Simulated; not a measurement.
How long does B3LYP take for AlNH6SO2?

AlNH6SO2 has 11 atoms, and is taken here as neutral and with spin multiplicity 1. A geometry optimisation at the B3LYP/def2-mTZVP level (129 basis functions) needed 43 s, on 4 threads of an Arm Neoverse V1. Every run below took under a minute.

Neighbour distances at the start include: Al–S 2.24 Å, Al–O 1.70 Å, S–H 1.36 Å, O–H 0.96 Å. No bond of normal length joins AlH3SO2 and NH3, which come within 2.61 Å. Geometry optimisation, computed with an electronic-structure code. Settings: def2-mTZVP (129 functions). B3LYP took 43 s on 4 threads of an Arm Neoverse V1. Result: energy −849.76460 hartree, dipole 3.85 D.

Neighbour distances at the start include: Al–S 2.25 Å, Al–O 1.72 Å, S–H 1.36 Å, O–H 0.97 Å. No bond of normal length joins AlH3SO2 and NH3, which come within 2.66 Å. Geometry optimisation, run with an electronic-structure code. Settings: def2-SVP (108 functions). PBE took 17 s on 2 threads of an Intel Xeon 6975P-C (Granite Rapids). Result: energy −848.72520 hartree, dipole 3.36 D.

The B3LYP/def2-mTZVP run was launched with:
    dft run input.yaml --threads 4 --pin off --max-ram 5120MiB --backend cpu --events-out ev --progress --plain --runs-dir out

Times are wall-clock times, each measured once on a shared host, where other jobs can slow it. The times of the program are those of a development build of December 2026. Unless noted, its times include a search for a lower state from other starts. The results hold for the settings shown, and need not be converged.
